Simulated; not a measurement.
# C2H6AlFO: results and run times by method

C2H6AlFO has 11 atoms, and is taken here with a charge of +1 and with spin multiplicity 2. A run at the B3LYP-D3(BJ)-ATM/ANO-RCC-VTZP level (238 basis functions) took 9.5 s, on 4 threads of an Arm Neoverse V2.

Neighbour distances include: Al–F 1.65 Å, Al–O 1.69 Å, Al–C 1.94 Å, C–C 1.53 Å. Single point with forces, computed with an electronic-structure code. Settings: def2-TZVP (197 functions); restricted open-shell. revPBE-D3(BJ) took 11 s on 4 threads of an Arm Neoverse V2. Result: energy −497.08936 hartree.

Another geometry was used too. Neighbour distances include: Al–F 1.68 Å, Al–O 1.60 Å, Al–C 1.95 Å, C–C 1.50 Å. The geometry need not be a minimum. Single point, run with an electronic-structure code. Settings: ANO-RCC-VTZP (238 functions); unrestricted; density fitting. B3LYP-D3(BJ)-ATM took 9.5 s on 4 threads of an Arm Neoverse V2. Result: energy −497.86860 hartree.

The B3LYP-D3(BJ)-ATM/ANO-RCC-VTZP run was launched with `dft run in.yaml --threads 4 --pin off --events-out ev --progress --plain --max-ram 10444MiB`.

Each time is the wall time of a single run on a host shared with other jobs, which makes it rough. The program was a development build of December 2026, and later builds may differ in speed. Unless noted, its times include a search for a lower state from other starts. The results hold for the settings shown, and need not be converged.
